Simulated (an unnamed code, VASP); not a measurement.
# Be3P2H4O10 at 2 levels of theory: results, times and hardware

The system is a periodic cell of composition Be3P2H4O10. A run at the r²SCAN level (38 atoms, 5×5×3 k mesh) finished in 3.6 min in the unnamed code, on 1 thread of an Arm Neoverse V2.

Cell: 38 atoms, space group C2/c, edges of 8.410, 8.410 and 9.646 Å, angles of 94.6°, 94.6° and 31.9°, 9.46 Å³ per atom. Single points with forces, stress, populations and field gradients, run with the unnamed code. Settings: a 5×5×3 k mesh; no spin polarisation. Each one ran with 1 thread of an Arm Neoverse V2.
- PBE (plane waves to 420 eV with PAW): 1.9 min; gap 5.86 eV, pressure 0.5 GPa, largest force 0.114 eV/Å
- r²SCAN (plane waves to 500 eV with PAW): 3.6 min; gap 6.48 eV, pressure −4.6 GPa, largest force 0.510 eV/Å

No cost ratio is given, since the runs differ in settings.

The cell is the same as above. Single point with forces, stress and field gradients, computed with VASP 6.6.1. Settings: plane waves to 580 eV with PAW (Be, H, O, P); a 5×5×3 k mesh; no spin polarisation. r²SCAN result: gap 6.48 eV, pressure −5.2 GPa, largest force 0.679 eV/Å.

The forces show that the atoms are well away from equilibrium.

The r²SCAN (unnamed code) run was launched with `dft run input.yaml --threads 1 --pin off --max-ram 2560MiB --backend cpu --events-out ev --progress --plain --runs-dir out`.

Each time is the wall time of a single run on a shared host, where other jobs can slow it. The times of the unnamed code are those of a development build of December 2026. Gaps are read on the k mesh, which can miss the band edges. Results belong to these settings; their convergence is not shown here.
